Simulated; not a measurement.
# How long does HSE06 take for Si63C63Se?

The system is a supercell of composition Si63C63Se with a charge of −1 per cell. A run at the HSE06 level (127 atoms, 1×1×1 shifted k mesh) finished in 74 s, on one NVIDIA H100 GPU and 4 threads of an AMD EPYC 7R13 (Zen 3), building on an earlier run.

Cell: 127 atoms, edges of 12.388 Å, angles of 60°, 10.58 Å³ per atom. Single points with forces, run with an electronic-structure code. Settings: spin-polarised; total moment held. Each one ran with one NVIDIA H100 GPU and 4 threads of an AMD EPYC 7R13 (Zen 3).
- PBE (plane waves to 420 eV with PAW (an earlier set); 2×2×2 shifted mesh; started from an earlier run; also populations, field gradients and analysis of states): 26 s; gap 0.09 eV, largest force 0.247 eV/Å, net moment 1.00 μB
- r²SCAN (plane waves to 500 eV with PAW (an earlier set); 2×2×2 shifted mesh): 13 s; gap 0.10 eV, largest force 0.427 eV/Å, net moment 1.00 μB
- HSE06 (plane waves to 420 eV with PAW (an earlier set); 1×1×1 shifted mesh; started from an earlier run; also populations, field gradients and analysis of states): 74 s; largest force 0.586 eV/Å

No ratio to PBE is drawn for r²SCAN or HSE06, since the runs differ in settings. At one k point in this cell, the results of HSE06 may be off.

Times are wall-clock times, each measured once on a host shared with other jobs, which makes it rough. Other jobs may have used the GPU too. The program was a development build of December 2026, and later builds may differ in speed. With spin, its times can include a search for a lower state. Gaps lie between the cell's highest filled and lowest empty level on the k mesh. The results hold for the settings shown, and need not be converged.
